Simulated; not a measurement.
# How long does CCSD(T) take for C5H5BrSe?

C5H5BrSe (SMILES Cc1cc(Br)c[se]1) has 12 atoms, and is taken here as neutral and with spin multiplicity 1. A run at the CCSD(T)/def2-SVP level (159 basis functions) took 75 s, on 4 threads of an Arm Neoverse V1. Every run below took under five minutes.

Neighbour distances: C–Br 1.90 Å, C–Se 1.87 to 1.89 Å, C–C 1.37 to 1.50 Å, C–H 1.10 to 1.11 Å. Single points, run with an electronic-structure code. Hardware for each run: 4 threads of an Arm Neoverse V1.

| Method | Basis | Energy (hartree) | Correlation energy (hartree) | Wall time | Notes |
| --- | --- | --- | --- | --- | --- |
| MP2 | def2-TZVPP (321 functions) | −5165.91059 | −1.36294 | 20 s | 23 frozen orbitals |
| CCSD(T) | def2-SVP (159 functions) | −5164.93306 | −1.21092 | 75 s | 23 frozen orbitals |

No ratio is drawn from the two times, since the runs differ in settings.

Another geometry was used too. Neighbour distances: C–Br 1.90 Å, C–Se 1.85 to 1.88 Å, C–C 1.36 to 1.49 Å, C–H 1.07 to 1.09 Å. Single point, run with an electronic-structure code. Settings: def2-SVP (159 functions); no search from other starts. r²SCAN-D4 took 2.7 s on 4 threads of an Arm Neoverse V1. Result: energy −5168.36341 hartree.

The CCSD(T)/def2-SVP run was launched with `dft run input.yaml --threads 4 --pin off --max-ram 7830MiB --events-out events.jsonl --progress --plain --runs-dir runs`.

Times are wall-clock times, each measured once on a shared host, where other jobs can slow it. The program was a development build of December 2026, and later builds may differ in speed. Unless noted, its times include a search for a lower state from other starts. Results belong to these settings; their convergence is not shown here.
